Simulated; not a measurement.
# ScBr3: results and run times by method

The system is a crystal of composition ScBr3. A relaxation of cell and atoms at the r²SCAN level (4 atoms, 4×4×4 k mesh) finished in 39 s, on 1 thread of a virtual AMD Turin (Zen 5). Every run below took under a minute.

Starting cell: 4 atoms, space group Pm-3m, edges of 5.296 Å, angles of 90°, 37.14 Å³ per atom. Relaxations of cell and atoms, run with an electronic-structure code. Settings: a 4×4×4 k mesh; no spin polarisation.
- PBE (plane waves to 420 eV with PAW): 11 s on 1 thread of an Intel Xeon 6975P-C (Granite Rapids); relaxed volume 25.05 Å³/atom, no gap
- r²SCAN (plane waves to 500 eV with PAW): 39 s on 1 thread of a virtual AMD Turin (Zen 5); relaxed volume 24.78 Å³/atom, no gap

No ratio is drawn from the two times, since the runs differ in hardware and settings.

The r²SCAN run was launched with `dft run input.yaml --threads 1 --pin off --max-ram 3072MiB --backend cpu --events-out ev --progress --plain --runs-dir out`.

Each time is the wall time of a single run on a shared host, where other jobs can slow it. The times of the program are those of a development build of December 2026. The results hold for the settings shown, and need not be converged.
